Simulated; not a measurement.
# How long does CCSD(T) take for C4H8B2F2?

C4H8B2F2 (SMILES BCCC=CB(F)F) has 16 atoms, and is taken here as neutral and with spin multiplicity 1. A run at the CCSD(T)/def2-SVP level (152 basis functions) took 53 s, on 4 threads of an Arm Neoverse V1. Every run below took under a minute.

Neighbour distances include: B–F 1.33 Å, C–C 1.35 to 1.54 Å, B–C 1.54 to 1.56 Å, C–H 1.10 to 1.12 Å. Single points, run with an electronic-structure code. Each run used 4 threads of an Arm Neoverse V1.
- MP2 (def2-TZVPP, 360 functions; 8 frozen orbitals): 11 s; energy −405.99373 hartree, correlation energy −1.34534 hartree
- CCSD(T) (def2-SVP, 152 functions; 8 frozen orbitals): 53 s; energy −405.34166 hartree, correlation energy −1.16785 hartree

No cost ratio is given, since the runs differ in settings.

Another geometry was used too. Neighbour distances include: B–F 1.32 Å, C–C 1.34 to 1.54 Å, B–C 1.54 to 1.57 Å, C–H 1.08 to 1.10 Å. Single point, run with an electronic-structure code. Settings: def2-SVP (152 functions); no search from other starts. r²SCAN-D4 took 2.2 s on 4 threads of an Arm Neoverse V1. Result: energy −406.18886 hartree.

The CCSD(T)/def2-SVP run was launched with `dft run input.yaml --threads 4 --pin off --max-ram 7830MiB --events-out events.jsonl --progress --plain --runs-dir runs`.

Times are wall-clock times, each measured once on a host shared with other jobs, which makes it rough. The times of the program are those of a development build of December 2026. Unless noted, its times include a search for a lower state from other starts. Results belong to these settings; their convergence is not shown here.
